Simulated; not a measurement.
Timings for MgLa3: PBE and r²SCAN

The system is a crystal of composition MgLa3. A run at the r²SCAN level (4 atoms, 8×8×8 k mesh) finished in 94 s, on 1 thread of an Arm Neoverse N1.

Cell: 4 atoms, space group I4/mmm, edges of 5.053, 5.053 and 6.333 Å, angles of 113.5°, 113.5° and 90°, 33.38 Å³ per atom. Single points with forces, stress, Bader charges and fields on a grid, run with an electronic-structure code. Settings: plane waves to 500 eV with PAW; an 8×8×8 k mesh; no spin polarisation. Each run used 1 thread of an Arm Neoverse N1.

Method  Gap (eV)  Pressure (GPa)  Wall time
PBE     none      0.0             60 s
r²SCAN  none      0.1             94 s

No cost ratio is given, since the runs differ in settings.

Starting cell: 4 atoms, space group I4/mmm, edges of 6.194 Å, angles of 132.8°, 132.8° and 69°, 31.42 Å³ per atom. Relaxation at fixed volume, computed with an electronic-structure code. Settings: plane waves to 500 eV with PAW; an 8×8×8 k mesh; no spin polarisation. r²SCAN+rVV10 took 28 s on 4 threads of an Arm Neoverse V2. Result: no gap.

The r²SCAN run was launched with:
    dft run input.yaml --threads 1 --pin off --max-ram 2560MiB --backend cpu --events-out ev --progress --plain --runs-dir out

Each time is the wall time of a single run on a shared host, where other jobs can slow it. The program was a development build of December 2026, and later builds may differ in speed. The results hold for the settings shown, and need not be converged.
